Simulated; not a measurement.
# Zr4VSe at 2 levels of theory: results, times and hardware

The system is a crystal of composition Zr4VSe. A run at the r²SCAN level (6 atoms, 12×12×4 k mesh) finished in 2.3 min, on 1 thread of an Intel Xeon 6975P-C (Granite Rapids).

Starting cell: 6 atoms, space group P-6m2, edges of 3.350, 3.350 and 13.068 Å, angles of 90°, 90° and 120°, 21.17 Å³ per atom. Relaxation of cell and atoms, run with an electronic-structure code. Further output: populations. Settings: plane waves to 420 eV with PAW; a 12×12×4 k mesh; spin-polarised. PBE took 5.9 min on 1 thread of an Intel Xeon 6975P-C (Granite Rapids). Result: relaxed volume 21.19 Å³/atom, no gap, net moment 1.40 μB.

Another cell: 6 atoms, space group P-6m2, edges of 3.332, 3.332 and 13.221 Å, angles of 90°, 90° and 120°, 21.19 Å³ per atom. Single point with forces, stress and populations, computed with an electronic-structure code. Settings: plane waves to 500 eV with PAW; a 12×12×4 k mesh; spin-polarised. r²SCAN took 2.3 min on 1 thread of an Intel Xeon 6975P-C (Granite Rapids). Result: no gap, pressure 0.6 GPa, largest force 0.093 eV/Å, net moment 1.54 μB.

The r²SCAN run was launched with `dft run input.yaml --threads 1 --pin off --max-ram 2560MiB --backend cpu --events-out ev --progress --plain --runs-dir out`.

Each time is the wall time of a single run on a shared host, where other jobs can slow it. The times of the program are those of a development build of December 2026. With spin, its times can include a search for a lower state. Some runs may not have reached the lowest state. Results belong to these settings; their convergence is not shown here.
